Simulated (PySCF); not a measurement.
# How long does TPSSh take for C6H6Pm?

C6H6Pm has 13 atoms, and is taken here with a charge of +3 and with spin multiplicity 1. A run at the TPSSh level (147 basis functions) needed 10 s in PySCF, on 4 threads of an Arm Neoverse V1, building on an earlier run. Every run below took under a minute.

Neighbour distances: Pm–C 2.78 Å, C–C 1.42 Å, C–H 1.10 Å. Single points with forces, run with PySCF 2.14.0. Settings: Pm lcecp-1-SVP with ECP50, C def2-SVP, H def2-SVP (147 functions); density fitting; 4 f electrons in the core, outside the multiplicity; started from an earlier run. Each run used 4 threads of an Arm Neoverse V1.
- HF: 3.7 s; energy −263.10986 hartree, HOMO–LUMO gap 10.40 eV
- TPSSh: 10 s; energy −265.02801 hartree, HOMO–LUMO gap 4.17 eV

No cost ratio is given, because of a start from an earlier run.

The TPSSh run was launched with `OMP_NUM_THREADS=4 python run.py`.

Each time is the wall time of a single run on a host shared with other jobs, which makes it rough. The results hold for the settings shown, and need not be converged.
